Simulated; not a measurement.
# CH2BrSi: results and run times by method

CH2BrSi has 5 atoms, and is taken here with a charge of +1 and with spin multiplicity 3, which need not be its ground state. A run at the PBE0/def2-TZVPD level (155 basis functions) needed 4.5 s, on 2 threads of an Intel Xeon Platinum 8488C (Sapphire Rapids).

Neighbour distances: Si–Br 2.36 Å, C–Br 2.03 Å, Si–C 1.88 Å, C–H 1.09 Å. Single point, computed with an electronic-structure code. Settings: def2-TZVPD (155 functions); unrestricted. PBE0 took 4.5 s on 2 threads of an Intel Xeon Platinum 8488C (Sapphire Rapids). Result: energy −2902.08991 hartree.

Another geometry was used too. Neighbour distances: Si–Br 2.61 Å, C–Br 2.00 Å, Si–C 1.90 Å, C–H 1.09 Å. Single point, run with an electronic-structure code. Settings: def2-SVP (74 functions); unrestricted; no search from other starts. r²SCAN-D4 took 1.4 s on 2 threads of an Intel Xeon Platinum 8488C (Sapphire Rapids). Result: energy −2902.03499 hartree.

The PBE0/def2-TZVPD run was launched with `dft run input.yaml --threads 2 --pin off --max-ram 4350MiB --events-out events.jsonl --progress --plain --runs-dir runs`.

Each time is the wall time of a single run on a host shared with other jobs, which makes it rough. The program was a development build of December 2026, and later builds may differ in speed. Unless noted, its times include a search for a lower state from other starts. Results belong to these settings; their convergence is not shown here.
